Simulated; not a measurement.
# Timings for CH7NSi2: BLYP, CCSD(T) and more

CH7NSi2 (SMILES [SiH3]C=N[SiH3]) has 11 atoms, and is taken here as neutral and with spin multiplicity 1. A run at the CCSD(T)/def2-TZVPP level (244 basis functions) needed 9.1 min, on 2 threads of an Arm Neoverse V1. Every run below took under ten minutes.

Neighbour distances include: Si–N 1.75 Å, Si–C 1.91 Å, C–N 1.26 Å, Si–H 1.48 to 1.49 Å. Single points, computed with an electronic-structure code. Hardware for each run: 2 threads of an Arm Neoverse V1.

| Method | Basis | Energy (hartree) | Correlation energy (hartree) | HOMO–LUMO gap (eV) | Dipole (D) | Wall time | Notes |
| --- | --- | --- | --- | --- | --- | --- | --- |
| BLYP-D4 | def2-TZVPP (244 functions) | −676.04840 | – | 2.73 | – | 3.4 s |  |
| revPBE-D4 | def2-TZVPP (244 functions) | −675.94925 | – | 2.72 | – | 3.5 s |  |
| B97M-V | def2-TZVPP (244 functions) | −675.91738 | – | 3.25 | – | 17 s |  |
| r²SCAN-D4 | def2-TZVPP (244 functions) | −675.96385 | – | 3.06 | 1.14 | 8.0 s | also forces |
| HSE06-D4 | def2-TZVPP (244 functions) | −675.69722 | – | 4.21 | – | 5.5 s |  |
| PBE0-D4 | def2-TZVPP (244 functions) | −675.71658 | – | 4.99 | – | 4.9 s |  |
| r²SCANh-D4 | def2-TZVPP (244 functions) | −675.95531 | – | 3.93 | – | 8.0 s |  |
| B2PLYP | def2-TZVPP (244 functions) | −675.75066 | – | – | – | 9.0 s | 12 frozen orbitals |
| MP2 | def2-QZVPP (464 functions) | −674.96945 | −0.65568 | – | – | 33 s | 12 frozen orbitals |
| RPA@PBE | def2-TZVPP (244 functions) | −675.33120 | −1.09976 | – | – | 8.0 s | 12 frozen orbitals |
| CCSD(T) | def2-TZVPP (244 functions) | −674.98479 | −0.69379 | – | – | 9.1 min | 12 frozen orbitals |

At the same numerical settings on the same kind of machine, B2PLYP/def2-TZVPP took about 2.7 times as long as BLYP-D4/def2-TZVPP, RPA@PBE/def2-TZVPP about 2.4 times and CCSD(T)/def2-TZVPP about 160 times. No ratio to BLYP-D4/def2-TZVPP is drawn for r²SCAN-D4/def2-TZVPP or MP2/def2-QZVPP, since the runs differ in settings.

The CCSD(T)/def2-TZVPP run was launched with `dft run in.yaml --threads 2 --pin off --events-out ev --progress --plain --max-ram 4352MiB`.

Each time is the wall time of a single run on a shared host, where other jobs can slow it. The program was a development build of December 2026, and later builds may differ in speed. Unless noted, its times include a search for a lower state from other starts. The results hold for the settings shown, and need not be converged.
